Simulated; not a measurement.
# The cost of calculations on In2O2

In2O2 has 4 atoms, and is taken here with a charge of +1 and with spin multiplicity 2. A run at the CCSD(T)/def2-TZVPP level (162 basis functions) needed 3.9 min, on 4 threads of an Arm Neoverse V1, building on an earlier run.

Neighbour distances: In–O 2.23 Å, O–O 1.56 Å. Single points, computed with an electronic-structure code. Settings: unrestricted; no search from other starts; core potential. Each run used 4 threads of an Arm Neoverse V1.
- PBE-D4 (def2-TZVP, 162 functions; started from an earlier run): 3.1 s; energy −530.36819 hartree
- r²SCAN-D4 (def2-TZVP, 162 functions; started from an earlier run): 6.5 s; energy −530.56215 hartree
- PBE0-D4 (def2-TZVP, 162 functions): 11 s; energy −530.32499 hartree
- CCSD(T) (def2-TZVPP, 162 functions; 10 frozen orbitals; started from an earlier run): 3.9 min; energy −528.93440 hartree, correlation energy −1.01150 hartree

No ratio to PBE-D4/def2-TZVP is drawn for r²SCAN-D4/def2-TZVP, PBE0-D4/def2-TZVP or CCSD(T)/def2-TZVPP, because of different settings or a start from an earlier run. ⟨S²⟩ of the unrestricted determinant reaches 1.01, against 0.75 for a pure spin state. The T1 diagnostic reaches 0.059, so coupled cluster is less dependable here than usual.

The CCSD(T)/def2-TZVPP run was launched with `dft run in.yaml --threads 4 --pin off --events-out ev --progress --plain --max-ram 4787MiB`.

Each time is the wall time of a single run on a host shared with other jobs, which makes it rough. The program was a development build of December 2026, and later builds may differ in speed. The results hold for the settings shown, and need not be converged.
